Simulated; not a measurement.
AlN2: results and run times by method

AlN2 has 3 atoms, and is taken here as neutral and with spin multiplicity 2. A run at the CCSDT(Q)/cc-pVTZ level (94 basis functions) took 37 s, on one NVIDIA H100 GPU and 2 threads of an AMD EPYC 7R13 (Zen 3). Every run below took under a minute.

Neighbour distances: Al–N 1.98 Å, N–N 1.13 Å. Single points, run with an electronic-structure code.

Method    Basis                       Energy (hartree)  Correlation energy (hartree)  Dipole (D)  Wall time  Hardware                                            Notes
PBE       cc-pVTZ (94 functions)      −351.69107        –                             –           2.2 s      1 × NVIDIA H100 + 2 threads, AMD EPYC 7R13 (Zen 3)  unrestricted
r²SCAN    cc-pVTZ (94 functions)      −351.85554        –                             0.29        3.5 s      1 × NVIDIA H100 + 2 threads, AMD EPYC 7R13 (Zen 3)  unrestricted; also forces
HF        cc-pVTZ (94 functions)      −350.83805        –                             –           3.8 s      1 thread, AMD EPYC 7R13 (Zen 3)                     unrestricted
B3LYP     cc-pVTZ (94 functions)      −351.96474        –                             –           2.4 s      1 × NVIDIA H100 + 2 threads, AMD EPYC 7R13 (Zen 3)  unrestricted
HSE06     cc-pVTZ (94 functions)      −351.69057        –                             –           4.1 s      1 × NVIDIA H100 + 2 threads, AMD EPYC 7R13 (Zen 3)  unrestricted
PBE0      cc-pVTZ (94 functions)      −351.70132        –                             0.49        3.9 s      1 × NVIDIA H100 + 2 threads, AMD EPYC 7R13 (Zen 3)  unrestricted; also forces
B2PLYP    cc-pVTZ (94 functions)      −351.75070        –                             –           3.6 s      1 × NVIDIA H100 + 2 threads, AMD EPYC 7R13 (Zen 3)  7 frozen orbitals; unrestricted
MP2       cc-pVDZ (46 functions)      −351.15232        −0.35980                      –           1.1 s      1 thread, Arm Neoverse V1                           7 frozen orbitals; restricted open-shell
RPA@PBE   cc-pVTZ (94 functions)      −351.49619        −0.68764                      –           4.9 s      1 × NVIDIA H100 + 2 threads, AMD EPYC 7R13 (Zen 3)  7 frozen orbitals; unrestricted
CCSD(T)   def2-QZVPP (184 functions)  −351.33444        −0.48490                      –           34 s       4 threads, Arm Neoverse V1                          7 frozen orbitals; unrestricted
CCSDT(Q)  cc-pVTZ (94 functions)      −351.30094        −0.46288                      –           37 s       1 × NVIDIA H100 + 2 threads, AMD EPYC 7R13 (Zen 3)  7 frozen orbitals; unrestricted

No ratio to PBE/cc-pVTZ is drawn for the higher levels, because of different hardware or settings or searches for a lower state.

Another geometry was used too. Neighbour distances: Al–N 1.79 Å, N–N 1.14 Å. Single points, computed with an electronic-structure code. Hardware for each run: 1 thread of an Arm Neoverse N1.

Method         Basis                   Energy (hartree)  Wall time  Notes
PBE            cc-pVDZ (46 functions)  −351.63859        4.8 s      unrestricted
MRCISD+Q(9,6)  6-31G (31 functions)    −350.95929        2.1 s      frozen core; restricted open-shell

No cost ratio is given, since the runs differ in settings.

The CCSDT(Q)/cc-pVTZ run was launched with:
    dft run in.yaml --threads 2 --pin off --events-out ev --progress --plain --max-ram 24576MiB --backend cuda --devices 0, --max-vram 18GiB

Times are wall-clock times, each measured once on a host shared with other jobs, which makes it rough. Other jobs may have used the GPU too. The times of the program are those of a development build of December 2026. Unless noted, its times include a search for a lower state from other starts. The results hold for the settings shown, and need not be converged.
